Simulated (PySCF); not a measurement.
Timings for C5H8S: PBE0 and B3LYP

C5H8S has 14 atoms, and is taken here as neutral and with spin multiplicity 1. A TDDFT calculation at the B3LYP/def2-SVPD level (191 basis functions) took 17 s in PySCF, on 1 thread of an Arm Neoverse V2. Every run below took under a minute.

Neighbour distances: C–S 1.79 Å, C–C 1.40 to 1.86 Å, S–H 1.37 Å, C–H 1.07 to 1.15 Å. TDDFT calculation with polarisability, run with PySCF 2.14.0 (with in-house routines). Settings: def2-SVPD (191 functions); density fitting. B3LYP (5 singlets and 2 triplets) took 17 s on 1 thread of an Arm Neoverse V2. Result: lowest singlet excitation 5.03 eV, HOMO–LUMO gap 6.35 eV.

The geometry is the same as above. NMR calculation with field gradients, run with PySCF 2.14.0 (with in-house routines). Settings: pcSseg-1 (149 functions); density fitting. PBE0 took 13 s on 1 thread of an Arm Neoverse V2. Result: mean C shielding 131.7 ppm, mean H shielding 29.01 ppm, HOMO–LUMO gap 7.02 eV.

Times are wall-clock times, each measured once on a shared host, where other jobs can slow it. Results belong to these settings; their convergence is not shown here.
